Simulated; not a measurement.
# The cost of calculations on SrAl47N48

The system is a supercell of composition SrAl47N48 with a charge of −1 per cell. A run at the HSE06 level (96 atoms, 1×1×1 shifted k mesh) took 4.7 min, on 7 threads of an Arm Neoverse V2.

Cell: 96 atoms, edges of 9.341, 10.787 and 9.967 Å, angles of 90°, 10.46 Å³ per atom. Single points with forces, populations and analysis of states, computed with an electronic-structure code. Settings: a 1×1×1 shifted k mesh; no spin polarisation; symmetry off.
- PBE (plane waves to 420 eV with PAW): 15 s on one NVIDIA H100 GPU and 4 threads of an AMD EPYC 7R13 (Zen 3); gap 4.19 eV, largest force 0.044 eV/Å
- r²SCAN (plane waves to 500 eV with PAW): 12 s on one NVIDIA H100 GPU and 4 threads of an AMD EPYC 7R13 (Zen 3); gap 4.78 eV, largest force 0.133 eV/Å
- HSE06 (plane waves to 420 eV with PAW): 4.7 min on 7 threads of an Arm Neoverse V2; gap 5.59 eV, largest force 0.117 eV/Å

No ratio to PBE is drawn for r²SCAN or HSE06, since the runs differ in hardware or settings. The gap is 1.40 eV wider with HSE06 than with PBE.

The HSE06 run was launched with `dft run in.yaml --threads 7 --pin off --max-ram 13300MiB --runs-dir r --events-out ev --progress --plain`.

Each time is the wall time of a single run on a host shared with other jobs, which makes it rough. Other jobs may have used the GPU too. The times of the program are those of a development build of December 2026. Gaps lie between the cell's highest filled and lowest empty level on the k mesh. Results belong to these settings; their convergence is not shown here.
